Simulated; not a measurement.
# C2H4BF at 6 levels of theory: results, times and hardware

C2H4BF has 8 atoms, and is taken here as neutral and with spin multiplicity 1. A run at the CCSD(T)/def2-TZVPP level (180 basis functions) needed 45 s, on 2 threads of an Arm Neoverse V1. Every run below took under a minute.

Neighbour distances: C–C 1.34 Å, B–C 1.54 Å, F–H 0.93 Å, C–H 1.09 Å. No bond of normal length joins C2H3B and HF, which come within 2.33 Å. Single points, computed with an electronic-structure code. Settings: def2-TZVPP (180 functions). Each run used 2 threads of an Arm Neoverse V1.
- PBE-D4: 2.0 s; energy −202.99442 hartree
- r²SCAN-D4: 3.3 s; energy −203.12519 hartree
- B3LYP-D4: 2.2 s; energy −203.26026 hartree
- PBE0-D4: 2.2 s; energy −203.00909 hartree, HOMO–LUMO gap 3.69 eV
- ωB97M-V: 7.0 s; energy −203.16603 hartree
- CCSD(T) (4 frozen orbitals): 45 s; energy −202.85666 hartree, correlation energy −0.72386 hartree

At the same numerical settings on the same kind of machine, r²SCAN-D4 took about 1.7 times as long as PBE-D4, ωB97M-V about 3.6 times and CCSD(T) about 23 times.

The CCSD(T) run was launched with `dft run in.yaml --threads 2 --pin off --events-out ev --progress --plain --max-ram 4352MiB`.

Times are wall-clock times, each measured once on a shared host, where other jobs can slow it. The times of the program are those of a development build of December 2026. Unless noted, its times include a search for a lower state from other starts. The results hold for the settings shown, and need not be converged.
